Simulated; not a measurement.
# The cost of calculations on SiBiH5

SiBiH5 has 7 atoms, and is taken here with a charge of −1 and with spin multiplicity 2. A run at the CCSD(T)/def2-TZVPD level (144 basis functions) took 1.7 min, on 4 threads of an Arm Neoverse N1, building on an earlier run.

Neighbour distances: Si–Bi 2.69 Å, Bi–H 1.81 Å, Si–H 1.49 to 1.50 Å. Single points, run with an electronic-structure code. Settings: def2-TZVPD (144 functions); unrestricted; core potential. Each one ran with 4 threads of an Arm Neoverse N1.

| Method | Energy (hartree) | Correlation energy (hartree) | Wall time | Notes |
| --- | --- | --- | --- | --- |
| PBE-D4 | −506.97856 | – | 4.2 s | no search from other starts; started from an earlier run |
| r²SCAN-D4 | −507.17309 | – | 7.5 s | no search from other starts; started from an earlier run |
| PBE0-D4 | −506.98101 | – | 9.5 s |  |
| CCSD(T) | −505.95400 | −0.61642 | 1.7 min | 9 frozen orbitals; no search from other starts; started from an earlier run |

No ratio to PBE-D4 is drawn for r²SCAN-D4, PBE0-D4 or CCSD(T), because of different settings or a start from an earlier run. The highest filled level lies above zero in at least one run, where the extra charge is then held only by the finite basis. The T1 diagnostic reaches 0.066, so coupled cluster is less dependable here than usual.

The CCSD(T) run was launched with `dft run in.yaml --threads 4 --pin off --events-out ev --progress --plain --max-ram 3916MiB`.

Each time is the wall time of a single run on a host shared with other jobs, which makes it rough. The program was a development build of December 2026, and later builds may differ in speed. Unless noted, its times include a search for a lower state from other starts. Results belong to these settings; their convergence is not shown here.
